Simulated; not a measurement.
# How long does PBE0 take for C36H14S12?

C36H14S12 has 62 atoms, and is taken here with a charge of −1 and with spin multiplicity 2. A run at the PBE0-D4/def2-SVP level (790 basis functions) needed 43 s, on one NVIDIA H100 GPU and 5 threads of an AMD EPYC 7R13 (Zen 3). Every run below took under a minute.

Neighbour distances: C–S 1.74 to 1.77 Å, C–C 1.38 to 1.44 Å, C–H 1.10 Å. Single points, run with an electronic-structure code. Settings: def2-SVP (790 functions); unrestricted; no search from other starts; density fitting. Hardware for each run: one NVIDIA H100 GPU and 5 threads of an AMD EPYC 7R13 (Zen 3).

| Method | Energy (hartree) | Wall time | Notes |
| --- | --- | --- | --- |
| PBE-D4 | −6152.59854 | 15 s | started from an earlier run |
| PBE0-D4 | −6153.01739 | 43 s |  |

No ratio is drawn from the two times, since the runs differ in settings.

The PBE0-D4 run was launched with `dft run in.yaml --threads 5 --pin off --events-out ev --progress --plain --max-ram 66560MiB --backend cuda --devices 0, --max-vram 37GiB`.

Each time is the wall time of a single run on a host shared with other jobs, which makes it rough. Other jobs may have used the GPU too. The program was a development build of December 2026, and later builds may differ in speed. The results hold for the settings shown, and need not be converged.
